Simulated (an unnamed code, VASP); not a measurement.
# HgSnF6: results and run times by method

The system is a crystal of composition HgSnF6. A relaxation of cell and atoms at the r²SCAN+rVV10 level (8 atoms, 6×6×6 k mesh) finished in 20 s in the unnamed code, on 4 threads of an Arm Neoverse V2.

Starting cell: 8 atoms, space group Fm-3m, edges of 6.013 Å, angles of 60°, 19.21 Å³ per atom. Relaxation of cell and atoms, computed with the unnamed code. Settings: plane waves to 500 eV with PAW; a 6×6×6 k mesh; no spin polarisation. r²SCAN+rVV10 took 20 s on 4 threads of an Arm Neoverse V2. Result: relaxed volume 19.04 Å³/atom, gap 2.70 eV.

The cell is the same as at the start above. Single point with forces, stress and fields on a grid, computed with VASP 6.6.1. Settings: plane waves to 600 eV with PAW (F, Hg, Sn_d); a 6×6×6 k mesh; no spin polarisation; PBEsol. Result: gap 1.83 eV, pressure 0.4 GPa, largest force 0.061 eV/Å.

The r²SCAN+rVV10 run was launched with `dft run input.yaml --threads 4 --pin off --max-ram 4608MiB --backend cpu --events-out ev --progress --plain --runs-dir out`.

Each time is the wall time of a single run on a host shared with other jobs, which makes it rough. The unnamed code was a development build of December 2026, and later builds may differ in speed. Gaps are read on the k mesh, which can miss the band edges. Results belong to these settings; their convergence is not shown here.
